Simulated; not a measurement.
Timings for IrF4: PBE and r²SCAN

The system is a crystal of composition IrF4. A relaxation of cell and atoms at the r²SCAN level (10 atoms, 8×8×8 k mesh) took 27 min, on 4 threads of an Arm Neoverse N1.

Starting cell: 10 atoms, space group Fdd2, edges of 5.703, 5.606 and 6.791 Å, angles of 53.7°, 52.4° and 73.8°, 13.77 Å³ per atom. Relaxations of cell and atoms, computed with an electronic-structure code. Further output: populations. Settings: an 8×8×8 k mesh; spin-polarised.

Method  Basis        Relaxed volume (Å³/atom)  Gap (eV)  Net moment (μB)  Wall time  Hardware
PBE     PAW, 420 eV  13.86                     none      2.00             3.3 min    4 threads, Arm Neoverse V2
r²SCAN  PAW, 500 eV  12.79                     0.36      2.00             27 min     4 threads, Arm Neoverse N1

No cost ratio is given, since the runs differ in hardware and settings.

The r²SCAN run was launched with:
    dft run input.yaml --threads 4 --pin off --max-ram 8192MiB --backend cpu --events-out ev --progress --plain --runs-dir out

Each time is the wall time of a single run on a shared host, where other jobs can slow it. The times of the program are those of a development build of December 2026. With spin, its times can include a search for a lower state. Gaps are read on the k mesh, which can miss the band edges. Some runs may not have reached the lowest state. Results belong to these settings; their convergence is not shown here.
